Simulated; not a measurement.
# The cost of calculations on Li

The system is a periodic cell of composition Li. A run at the r²SCAN level (3 atoms, 12×12×16 k mesh) finished in 5.7 min, on 1 thread of an Arm Neoverse V2. Every run below took under ten minutes.

Cell: 3 atoms, edges of 5.257, 5.257 and 3.044 Å, angles of 74.1°, 74.1° and 49.1°, 20.20 Å³ per atom. Single points with forces, stress, bands on a path, DOS, Bader charges, populations and fields on a grid, computed with an electronic-structure code. Settings: a 12×12×16 k mesh; no spin polarisation. Each one ran with 1 thread of an Arm Neoverse V2.

| Method | Basis | Gap (eV) | Pressure (GPa) | Wall time |
| --- | --- | --- | --- | --- |
| PBE | PAW, 420 eV | none | 0.0 | 1.7 min |
| PBEsol | PAW, 420 eV | none | 0.0 | 1.8 min |
| r²SCAN | PAW, 500 eV | none | 0.5 | 5.7 min |

No ratio to PBE is drawn for r²SCAN, since the runs differ in settings.

The r²SCAN run was launched with `dft run input.yaml --threads 1 --pin off --max-ram 2560MiB --backend cpu --events-out ev --progress --plain --runs-dir out`.

Times are wall-clock times, each measured once on a host shared with other jobs, which makes it rough. The times of the program are those of a development build of December 2026. Results belong to these settings; their convergence is not shown here.
